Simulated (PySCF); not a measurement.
# Timings for C4H9ClOSi: ωB97X-D and PBE0

C4H9ClOSi (SMILES ClC[SiH]1CCCO1) has 16 atoms, and is taken here as neutral and with spin multiplicity 1. An NMR calculation at the PBE0/pcSseg-1 level (178 basis functions) took 42 s in PySCF, on 1 thread of an Arm Neoverse N1. Every run below took under a minute.

Neighbour distances include: C–Cl 1.80 Å, Si–O 1.68 Å, Si–C 1.88 to 1.89 Å, C–O 1.42 Å. NMR calculations, run with PySCF 2.14.0 (with in-house routines). Settings: pcSseg-1 (178 functions); density fitting. Each one ran with 1 thread of an Arm Neoverse N1.
- PBE0 (continuum solvent, dimethylsulfoxide): 42 s; mean C shielding 148.5 ppm, mean H shielding 28.51 ppm, HOMO–LUMO gap 8.04 eV
- ωB97X-D: 57 s; mean C shielding 149.2 ppm, mean H shielding 28.83 ppm, HOMO–LUMO gap 11.75 eV

No cost ratio is given, since the runs differ in settings.

Each time is the wall time of a single run on a host shared with other jobs, which makes it rough. The results hold for the settings shown, and need not be converged.
